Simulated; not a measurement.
# What PBE and CCSD(T) cost for Ge2H2

Ge2H2 has 4 atoms, and is taken here as neutral and with spin multiplicity 5, which need not be its ground state. A run at the CCSD(T)/def2-TZVPP level (124 basis functions) took 10 s, on 4 threads of an Arm Neoverse V2, building on an earlier run.

Neighbour distances: Ge–Ge 2.74 Å, Ge–H 1.78 Å. Single points, computed with an electronic-structure code. Settings: unrestricted; no search from other starts. Hardware for each run: 4 threads of an Arm Neoverse V2.

| Method | Basis | Energy (hartree) | Correlation energy (hartree) | Wall time | Notes |
| --- | --- | --- | --- | --- | --- |
| PBE-D4 | def2-TZVP (108 functions) | −4154.39251 | – | 0.95 s | started from an earlier run |
| revPBE-D4 | def2-TZVP (108 functions) | −4154.71476 | – | 0.95 s | started from an earlier run |
| r²SCAN-D4 | def2-TZVP (108 functions) | −4154.99931 | – | 2.6 s | started from an earlier run |
| HF | 6-31G (58 functions) | −4151.04032 | – | 0.45 s |  |
| BHLYP-D4 | def2-TZVP (108 functions) | −4154.96857 | – | 1.6 s | started from an earlier run |
| HSE06-D4 | def2-TZVP (108 functions) | −4154.49633 | – | 1.5 s | started from an earlier run |
| r²SCANh-D4 | def2-TZVP (108 functions) | −4154.98277 | – | 2.8 s | started from an earlier run |
| B2PLYP | def2-TZVP (108 functions) | −4154.26695 | – | 1.8 s | 18 frozen orbitals; started from an earlier run |
| MP2 | def2-TZVP (108 functions) | −4152.17238 | −0.44721 | 0.90 s | 18 frozen orbitals; started from an earlier run |
| RPA@PBE | def2-TZVP (108 functions) | −4152.38573 | −0.70539 | 1.3 s | 18 frozen orbitals; started from an earlier run |
| CCSD(T) | def2-TZVPP (124 functions) | −4152.20912 | −0.48309 | 10 s | 18 frozen orbitals; started from an earlier run |

No ratio to PBE-D4/def2-TZVP is drawn for the higher levels, because of different settings or a start from an earlier run.

The CCSD(T)/def2-TZVPP run was launched with `dft run in.yaml --threads 4 --pin off --events-out ev --progress --plain --max-ram 3916MiB`.

Each time is the wall time of a single run on a shared host, where other jobs can slow it. The times of the program are those of a development build of December 2026. The results hold for the settings shown, and need not be converged.
